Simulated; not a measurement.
# What r²SCAN and MP2 cost for CH2F3In

CH2F3In (SMILES F[CH2][In]([F])[F]) has 7 atoms, and is taken here as neutral and with spin multiplicity 1. A run at the MP2/def2-TZVPP level (202 basis functions) took 3.6 s, on 1 thread of an AMD EPYC 9R45 (Zen 5). Every run below took under ten seconds.

Neighbour distances: In–F 1.96 to 1.97 Å, In–C 2.19 Å, C–F 1.37 Å, C–H 1.10 Å. Single points, run with an electronic-structure code. Settings: core potential. Each one ran with 1 thread of an AMD EPYC 9R45 (Zen 5).

| Method | Basis | Energy (hartree) | Correlation energy (hartree) | HOMO–LUMO gap (eV) | Dipole (D) | Wall time | Notes |
| --- | --- | --- | --- | --- | --- | --- | --- |
| PBE0 | def2-TZVPD (231 functions) | −528.83277 | – | 6.64 | 4.06 | 6.6 s | also forces |
| MP2 | def2-TZVPP (202 functions) | −527.94456 | −1.20311 | – | – | 3.6 s | 8 frozen orbitals |
| CCSD(T) | def2-SVP (92 functions) | −527.12148 | −0.81900 | – | – | 8.1 s | 8 frozen orbitals |

No ratio to PBE0/def2-TZVPD is drawn for MP2/def2-TZVPP or CCSD(T)/def2-SVP, since the runs differ in settings.

Another geometry was used too. Neighbour distances: In–F 1.98 to 1.99 Å, In–C 2.29 Å, C–F 1.34 Å, C–H 1.09 Å. Single point, computed with an electronic-structure code. Settings: def2-SVP (92 functions); no search from other starts; core potential. r²SCAN-D4 took 1.1 s on 1 thread of an AMD EPYC 9R45 (Zen 5). Result: energy −528.64346 hartree, HOMO–LUMO gap 4.32 eV.

The MP2/def2-TZVPP run was launched with `dft run input.yaml --threads 1 --pin off --max-ram 2610MiB --events-out events.jsonl --progress --plain --runs-dir runs`.

Each time is the wall time of a single run on a shared host, where other jobs can slow it. The times of the program are those of a development build of December 2026. Unless noted, its times include a search for a lower state from other starts. The results hold for the settings shown, and need not be converged.
